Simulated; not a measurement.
# The cost of calculations on GaSiNCl2

GaSiNCl2 (SMILES [Si]=[N][Ga]([Cl])[Cl]) has 5 atoms, and is taken here as neutral and with spin multiplicity 1. A run at the CCSD(T)/def2-SVP level (100 basis functions) finished in 8.7 s, on 1 thread of an Intel Xeon Platinum 8488C (Sapphire Rapids). Every run below took under a minute.

Neighbour distances: Ga–Cl 2.15 Å, Ga–N 1.80 Å, Si–N 1.58 Å. Single points, run with an electronic-structure code. Hardware for each run: 1 thread of an Intel Xeon Platinum 8488C (Sapphire Rapids).

| Method | Basis | Energy (hartree) | Correlation energy (hartree) | HOMO–LUMO gap (eV) | Dipole (D) | Wall time | Notes |
| --- | --- | --- | --- | --- | --- | --- | --- |
| PBE0 | def2-TZVPD (226 functions) | −3188.94383 | – | 6.24 | 3.51 | 15 s | also forces |
| MP2 | def2-TZVPP (205 functions) | −3186.70521 | −0.87879 | – | – | 9.0 s | 25 frozen orbitals |
| CCSD(T) | def2-SVP (100 functions) | −3185.84307 | −0.74864 | – | – | 8.7 s | 25 frozen orbitals |

No ratio to PBE0/def2-TZVPD is drawn for MP2/def2-TZVPP or CCSD(T)/def2-SVP, since the runs differ in settings.

Another geometry was used too. Neighbour distances: Ga–Cl 2.09 Å, Ga–N 1.81 Å, Si–N 1.60 Å. Single point, run with an electronic-structure code. Settings: def2-SVP (100 functions); no search from other starts. r²SCAN-D4 took 2.4 s on 1 thread of an Intel Xeon Platinum 8488C (Sapphire Rapids). Result: energy −3188.83592 hartree, HOMO–LUMO gap 4.63 eV.

The CCSD(T)/def2-SVP run was launched with `dft run input.yaml --threads 1 --pin off --max-ram 2610MiB --events-out events.jsonl --progress --plain --runs-dir runs`.

Times are wall-clock times, each measured once on a shared host, where other jobs can slow it. The program was a development build of December 2026, and later builds may differ in speed. Unless noted, its times include a search for a lower state from other starts. Results belong to these settings; their convergence is not shown here.
